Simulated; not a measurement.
# CH7AlCaGe at 2 levels of theory: results, times and hardware

CH7AlCaGe has 11 atoms, and is taken here as neutral and with spin multiplicity 1. A run at the r²SCAN-D4/def2-SVP level (123 basis functions) took 3.3 s, on 2 threads of an Arm Neoverse V2. Every run below took under ten seconds.

Neighbour distances include: Ca–Ge 2.84 Å, Al–Ge 2.87 Å, Ge–C 1.85 Å, Ca–Al 2.87 Å. Single points, computed with an electronic-structure code. Each one ran with 2 threads of an Arm Neoverse V2.

| Method | Basis | Energy (hartree) | Wall time | Notes |
| --- | --- | --- | --- | --- |
| r²SCAN-D4 | def2-SVP (123 functions) | −3038.68652 | 3.3 s | no search from other starts |
| HF | STO-3G (52 functions) | −3001.97771 | 0.28 s |  |

No cost ratio is given, since the runs differ in settings.

The r²SCAN-D4/def2-SVP run was launched with `dft run input.yaml --threads 2 --pin off --max-ram 4350MiB --events-out events.jsonl --progress --plain --runs-dir runs`.

Times are wall-clock times, each measured once on a shared host, where other jobs can slow it. The program was a development build of December 2026, and later builds may differ in speed. Unless noted, its times include a search for a lower state from other starts. Results belong to these settings; their convergence is not shown here.
